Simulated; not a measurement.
# The cost of calculations on Sc2CdSe4

The system is a crystal of composition Sc2CdSe4. A run at the r²SCAN level (14 atoms, 5×5×5 k mesh) needed 34 s, on 1 thread of an AMD EPYC 9R45 (Zen 5).

Cell: 14 atoms, space group Fd-3m, edges of 7.984 Å, angles of 60°, 25.70 Å³ per atom. Single points with forces, stress, populations and field gradients, computed with an electronic-structure code. Settings: a 5×5×5 k mesh; no spin polarisation. Hardware for each run: 1 thread of an AMD EPYC 9R45 (Zen 5).
- PBE (plane waves to 420 eV with PAW): 16 s; gap 0.47 eV, pressure 0.8 GPa, largest force 0.066 eV/Å
- r²SCAN (plane waves to 500 eV with PAW; also fields on a grid): 34 s; gap 0.90 eV, pressure −0.2 GPa, largest force 0.014 eV/Å

No cost ratio is given, since the runs differ in settings.

The r²SCAN run was launched with `dft run input.yaml --threads 1 --pin off --max-ram 2560MiB --backend cpu --events-out ev --progress --plain --runs-dir out`.

Times are wall-clock times, each measured once on a host shared with other jobs, which makes it rough. The times of the program are those of a development build of December 2026. Gaps are read on the k mesh, which can miss the band edges. Results belong to these settings; their convergence is not shown here.
